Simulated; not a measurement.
# The cost of calculations on Pb2SnSe3

The system is a crystal of composition Pb2SnSe3. A run at the r²SCAN level (12 atoms, 4×4×6 k mesh) needed 73 s, on 4 threads of an AMD EPYC 9R45 (Zen 5).

Cell: 12 atoms, space group Cmcm, edges of 8.948, 8.948 and 4.423 Å, angles of 90°, 90° and 87°, 29.47 Å³ per atom. Single points with forces and stress, computed with an electronic-structure code. Settings: no spin polarisation. Hardware for each run: 4 threads of an AMD EPYC 9R45 (Zen 5).
- PBE (plane waves to 420 eV with PAW; 2×2×4 mesh): 2.3 s; gap 1.03 eV, pressure 0.0 GPa, largest force 0.033 eV/Å
- r²SCAN (plane waves to 500 eV with PAW; 4×4×6 mesh; also bands on a path, DOS and populations): 73 s; gap 1.07 eV, pressure −1.1 GPa, largest force 0.187 eV/Å

No ratio is drawn from the two times, since the runs differ in settings.

The r²SCAN run was launched with `dft run input.yaml --threads 4 --pin off --max-ram 8192MiB --backend cpu --events-out ev --progress --plain --runs-dir out`.

Each time is the wall time of a single run on a host shared with other jobs, which makes it rough. The program was a development build of December 2026, and later builds may differ in speed. Gaps are read on the k mesh, which can miss the band edges. Results belong to these settings; their convergence is not shown here.
